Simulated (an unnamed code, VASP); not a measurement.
# What PBE cost for GaSi23O48

The system is a supercell of composition GaSi23O48 with a charge of +1 per cell.

Cell: 72 atoms, edges of 10.042, 10.042 and 11.019 Å, angles of 90°, 90° and 120°, 13.36 Å³ per atom. Single points with forces, stress and populations, computed with VASP 6.6.1. Settings: a 1×1×1 k mesh; spin-polarised; total moment held.
- PBE (plane waves to 520 eV with PAW (Ga_d, O, Si); also fields on a grid): 3.7 min on one NVIDIA H100 GPU and 1 MPI rank on an AMD EPYC 7R13 (Zen 3); largest force 0.058 eV/Å, net moment 2.00 μB
- r²SCAN (plane waves to 580 eV with PAW (Ga_d, O, Si)): 14 min on one NVIDIA H100 GPU and 4 MPI ranks on an AMD EPYC 7R13 (Zen 3); largest force 0.335 eV/Å, net moment 2.00 μB

No ratio is drawn from the two times, since the runs differ in hardware and settings. The time of r²SCAN includes a first step with PBE, which took 6.2 min. A busy host probably lengthened the runs of PBE and r²SCAN.

Another structure of this composition: 72 atoms, edges of 9.902, 9.902 and 10.886 Å, angles of 90°, 90° and 120°, 12.84 Å³ per atom. Single point with forces, populations and analysis of states, computed with the unnamed code. Settings: plane waves to 420 eV with PAW; a 1×1×1 shifted k mesh; spin-polarised; symmetry off; HSE06. Result: gap 0.29 eV, largest force 1.292 eV/Å, net moment 2.00 μB.

At one k point in this cell, the results of HSE06 may be off. The forces show that the atoms are well away from equilibrium.

The HSE06 run was launched with `dft run in.yaml --threads 8 --pin off --max-ram 118750MiB --runs-dir r --events-out ev --progress --plain --backend cuda --devices 0,`.

Each time is the wall time of a single run on a host shared with other jobs, which makes it rough. Other jobs may have used the GPU too. The unnamed code was a development build of December 2026. Gaps lie between the cell's highest filled and lowest empty level on the k mesh. The 1×1×1 mesh is coarse, and a denser one would cost more. Results belong to these settings; their convergence is not shown here.
